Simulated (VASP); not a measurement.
# How long does HSE06 take for SmH3?

The system is a crystal of composition SmH3. A run at the HSE06 level (4 atoms, 5×5×5 k mesh) took 83 min in VASP, with 1 MPI rank on an AMD EPYC (Zen 5).

Cell: 4 atoms, space group Fm-3m, edges of 3.760 Å, angles of 60°, 9.40 Å³ per atom. Single points with populations, computed with VASP 6.6.1. Settings: spin-polarised.

| Method | Basis | k mesh | Gap (eV) | Pressure (GPa) | Net moment (μB) | Wall time | Hardware | Notes |
| --- | --- | --- | --- | --- | --- | --- | --- | --- |
| PBEsol | PAW (H, Sm), 600 eV | 4×4×4 | none | −2.3 | 5.28 | 24 s | 1 MPI rank, Intel Xeon 6975P-C (Granite Rapids) |  |
| HSE06 | PAW (H, Sm), 520 eV | 5×5×5 | none | 2.1 | 5.26 | 83 min | 1 MPI rank, AMD EPYC (Zen 5) | also fields on a grid |

No cost ratio is given, since the runs differ in hardware and settings. The time of HSE06 includes a first step with PBE, which took 28 s.

Each step of the HSE06 run was launched with `mpirun -np 1 vasp_std > vasp.out`.

Times are wall-clock times, each measured once on a shared host, where other jobs can slow it. The 4×4×4 mesh is coarse, and a denser one would cost more. Some runs may not have reached the lowest state. The results hold for the settings shown, and need not be converged.
